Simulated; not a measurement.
# What BLYP and CCSD(T) cost for C6H18N2O2Zr

C6H18N2O2Zr has 29 atoms, and is taken here as neutral and with spin multiplicity 1. A run at the CCSD(T)/def2-TZVPP level (618 basis functions) finished in 1.7 min, on one NVIDIA H100 GPU and 11 threads of an AMD EPYC 7R13 (Zen 3).

Neighbour distances include: Zr–O 1.95 Å, Zr–N 2.05 Å, Zr–C 3.03 to 3.13 Å, C–N 1.44 to 1.45 Å. Single points, run with an electronic-structure code. Settings: core potential. Each one ran with one NVIDIA H100 GPU and 11 threads of an AMD EPYC 7R13 (Zen 3).

| Method | Basis | Energy (hartree) | Correlation energy (hartree) | HOMO–LUMO gap (eV) | Dipole (D) | Wall time | Notes |
| --- | --- | --- | --- | --- | --- | --- | --- |
| BLYP-D4 | def2-TZVPP (618 functions) | −546.70203 | – | 3.73 | – | 6.0 s |  |
| revPBE-D4 | def2-TZVPP (618 functions) | −546.82981 | – | 3.75 | – | 4.8 s |  |
| B97M-V | def2-TZVPP (618 functions) | −546.83355 | – | 4.26 | – | 7.5 s |  |
| r²SCAN-D4 | def2-TZVPP (618 functions) | −546.62736 | – | 4.17 | 0.10 | 8.0 s | also forces |
| HSE06-D4 | def2-TZVPP (618 functions) | −546.27280 | – | 5.09 | – | 5.5 s |  |
| PBE0-D4 | def2-TZVPP (618 functions) | −546.30309 | – | 5.85 | – | 7.5 s |  |
| r²SCANh-D4 | def2-TZVPP (618 functions) | −546.58665 | – | 4.98 | – | 6.0 s |  |
| B2PLYP | def2-TZVPP (618 functions) | −546.38299 | – | – | – | 7.0 s | 10 frozen orbitals |
| MP2 | def2-QZVPP (1191 functions) | −545.77205 | −2.51713 | – | – | 16 s | 10 frozen orbitals |
| RPA@PBE | def2-TZVPP (618 functions) | −546.80886 | −3.72142 | – | – | 15 s | 10 frozen orbitals |
| CCSD(T) | def2-TZVPP (618 functions) | −545.72882 | −2.50168 | – | – | 1.7 min | 10 frozen orbitals |

No ratio to BLYP-D4/def2-TZVPP is drawn for the higher levels, because of different settings or a GPU on a shared host.

The CCSD(T)/def2-TZVPP run was launched with `dft run in.yaml --threads 11 --pin off --events-out ev --progress --plain --max-ram 174080MiB --backend cuda --devices 0, --max-vram 75GiB`.

Each time is the wall time of a single run on a host shared with other jobs, which makes it rough. The program was a development build of December 2026, and later builds may differ in speed. Unless noted, its times include a search for a lower state from other starts. The results hold for the settings shown, and need not be converged.
